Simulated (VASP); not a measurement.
# LiMg5 at 2 levels of theory: results, times and hardware

The system is a crystal of composition LiMg5. A run at the r²SCAN level (6 atoms, 8×8×2 k mesh) needed 82 s in VASP, with 1 MPI rank on an Intel Xeon 6975P-C (Granite Rapids). Every run below took under five minutes.

Starting cell: 6 atoms, space group P-6m2, edges of 3.173, 3.173 and 15.119 Å, angles of 90°, 90° and 120°, 21.97 Å³ per atom. Relaxation of cell and atoms, computed with VASP 6.6.1. Settings: plane waves to 600 eV with PAW (Li_sv, Mg); a 9×9×2 k mesh; no spin polarisation. LDA took 3.6 min with 1 MPI rank on an Intel Xeon Platinum 8259CL (Cascade Lake). Result: relaxed volume 20.85 Å³/atom, no gap.

The cell is the same as at the start above. Single point with forces and stress, run with VASP 6.6.1. Settings: plane waves to 520 eV with PAW (Li_sv, Mg); an 8×8×2 k mesh; no spin polarisation. r²SCAN took 82 s with 1 MPI rank on an Intel Xeon 6975P-C (Granite Rapids). Result: no gap, largest force 0.018 eV/Å.

The time of r²SCAN includes a first step with PBE, which took 13 s.

Each step of the r²SCAN run was launched with `mpirun -np 1 vasp_std > vasp.out`.

Times are wall-clock times, each measured once on a host shared with other jobs, which makes it rough. Results belong to these settings; their convergence is not shown here.
